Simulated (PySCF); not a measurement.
# C10H14Cl2SSi: results and run times by method

C10H14Cl2SSi (SMILES CCCCS[Si](Cl)(Cl)c1ccccc1) has 28 atoms, and is taken here as neutral and with spin multiplicity 1. An NMR calculation at the PBE0/pcSseg-1 level (336 basis functions) finished in 1.7 min in PySCF, on 2 threads of an Intel Xeon Platinum 8488C (Sapphire Rapids).

Neighbour distances include: Si–Cl 2.07 Å, Si–S 2.11 Å, C–S 1.83 Å, Si–C 1.85 Å. NMR calculations, run with PySCF 2.14.0 (with in-house routines). Settings: pcSseg-1 (336 functions); density fitting. Each one ran with 2 threads of an Intel Xeon Platinum 8488C (Sapphire Rapids).
- KT2: 87 s; mean C shielding 95.1 ppm, mean H shielding 27.49 ppm, HOMO–LUMO gap 4.16 eV
- PBE0 (also field gradients and fields on a grid): 1.7 min; mean C shielding 90.6 ppm, mean H shielding 27.50 ppm, HOMO–LUMO gap 6.14 eV

No ratio is drawn from the two times, since the runs differ in settings.

Times are wall-clock times, each measured once on a host shared with other jobs, which makes it rough. Results belong to these settings; their convergence is not shown here.
